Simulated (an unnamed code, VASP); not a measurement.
# Al4Bi3P: results and run times by method

The system is a crystal of composition Al4Bi3P. A run at the HSE06 level (8 atoms, 2×2×2 k mesh) took 13 s in the unnamed code, on one NVIDIA H100 GPU and 2 threads of an AMD EPYC 7R13 (Zen 3).

Cell: 8 atoms, space group P-43m, edges of 6.130 Å, angles of 90°, 28.80 Å³ per atom. Single points with forces, stress and bands on a path, computed with the unnamed code. Settings: no spin polarisation.

| Method | Basis | k mesh | Gap (eV) | Pressure (GPa) | Largest force (eV/Å) | Wall time | Hardware |
| --- | --- | --- | --- | --- | --- | --- | --- |
| PBE | PAW, 420 eV | 4×4×4 | 0.09 | 1.4 | 0.091 | 10 s | 2 threads, AMD EPYC 7R13 (Zen 3) |
| r²SCAN | PAW, 500 eV | 4×4×4 | 0.52 | 0.0 | 0.008 | 7.2 s | 2 threads, AMD EPYC 7R13 (Zen 3) |
| HSE06 | PAW, 420 eV | 2×2×2 | 0.73 | −0.2 | 0.088 | 13 s | 1 × NVIDIA H100 + 2 threads, AMD EPYC 7R13 (Zen 3) |

No ratio to PBE is drawn for r²SCAN or HSE06, since the runs differ in hardware or settings.

Starting cell: 8 atoms, space group P-43m, edges of 6.191 Å, angles of 90°, 29.66 Å³ per atom. Relaxation of cell and atoms, run with VASP 6.6.1. Settings: plane waves to 550 eV with PAW (Al, Bi_d, P); a 4×4×4 k mesh; no spin polarisation. r²SCAN result: relaxed volume 28.69 Å³/atom, gap 0.53 eV.

r²SCAN includes a first relaxation with PBE.

Each step of the r²SCAN (VASP) run was launched with `mpirun -np 1 vasp_std > vasp.out`.

Each time is the wall time of a single run on a shared host, where other jobs can slow it. Other jobs may have used the GPU too. The unnamed code was a development build of December 2026, and later builds may differ in speed. Gaps are read on the k mesh, which can miss the band edges. The results hold for the settings shown, and need not be converged.
